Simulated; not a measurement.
# The cost of calculations on B2SiHOCl

B2SiHOCl has 6 atoms, and is taken here as neutral and with spin multiplicity 1. A run at the MP2/def2-TZVPP level (191 basis functions) finished in 6.3 s, on 1 thread of an Arm Neoverse V2. Every run below took under a minute.

Neighbour distances include: Si–Cl 2.22 Å, B–Cl 2.08 Å, B–Si 1.98 Å, B–O 1.21 Å. Single points, run with an electronic-structure code. Each one ran with 1 thread of an Arm Neoverse V2.
- PBE0 (def2-TZVPD, 212 functions; also forces): 14 s; energy −874.88689 hartree, HOMO–LUMO gap 3.77 eV, dipole 4.67 D
- MP2 (def2-TZVPP, 191 functions; 13 frozen orbitals): 6.3 s; energy −874.03911 hartree, correlation energy −0.70670 hartree
- CCSD(T) (def2-SVP, 83 functions; 13 frozen orbitals): 5.7 s; energy −873.54313 hartree, correlation energy −0.61396 hartree

No ratio to PBE0/def2-TZVPD is drawn for MP2/def2-TZVPP or CCSD(T)/def2-SVP, since the runs differ in settings.

Another geometry was used too. Neighbour distances include: Si–Cl 2.35 Å, B–Cl 2.04 Å, B–Si 1.96 Å, B–O 1.20 Å. Single point, computed with an electronic-structure code. Settings: def2-SVP (83 functions); no search from other starts. r²SCAN-D4 took 2.3 s on 1 thread of an Arm Neoverse V2. Result: energy −874.77776 hartree.

The MP2/def2-TZVPP run was launched with `dft run input.yaml --threads 1 --pin off --max-ram 2610MiB --events-out events.jsonl --progress --plain --runs-dir runs`.

Each time is the wall time of a single run on a shared host, where other jobs can slow it. The times of the program are those of a development build of December 2026. Unless noted, its times include a search for a lower state from other starts. Results belong to these settings; their convergence is not shown here.
